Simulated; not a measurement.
C3H10Si2 at 4 levels of theory: results, times and hardware

C3H10Si2 (SMILES C1C[SiH2]C[SiH2]1) has 15 atoms, and is taken here as neutral and with spin multiplicity 1. A run at the CCSD(T)/def2-SVP level (128 basis functions) needed 7.2 s, on 2 threads of an AMD EPYC 9R45 (Zen 5). Every run below took under ten seconds.

Neighbour distances: Si–C 1.90 Å, C–C 1.54 Å, Si–H 1.50 Å, C–H 1.10 Å. Single points, run with an electronic-structure code. Each run used 2 threads of an AMD EPYC 9R45 (Zen 5).

Method   Basis                       Energy (hartree)  Correlation energy (hartree)  HOMO–LUMO gap (eV)  Dipole (D)  Wall time  Notes
PBE0     def2-SVPD (188 functions)   −698.68552        –                             8.42                0.27        3.9 s      also forces
MP2      def2-TZVPP (317 functions)  −698.14311        −0.77095                      –                   –           5.1 s      13 frozen orbitals
CCSD(T)  def2-SVP (128 functions)    −697.75696        −0.71915                      –                   –           7.2 s      13 frozen orbitals

No ratio to PBE0/def2-SVPD is drawn for MP2/def2-TZVPP or CCSD(T)/def2-SVP, since the runs differ in settings.

Another geometry was used too. Neighbour distances: Si–C 1.91 Å, C–C 1.53 Å, Si–H 1.47 Å, C–H 1.09 Å. Single point, run with an electronic-structure code. Settings: def2-SVP (128 functions); no search from other starts. r²SCAN-D4 took 1.2 s on 2 threads of an AMD EPYC 9R45 (Zen 5). Result: energy −698.93738 hartree.

The CCSD(T)/def2-SVP run was launched with:
    dft run input.yaml --threads 2 --pin off --max-ram 4350MiB --events-out events.jsonl --progress --plain --runs-dir runs

Times are wall-clock times, each measured once on a shared host, where other jobs can slow it. The times of the program are those of a development build of December 2026. Unless noted, its times include a search for a lower state from other starts. Results belong to these settings; their convergence is not shown here.
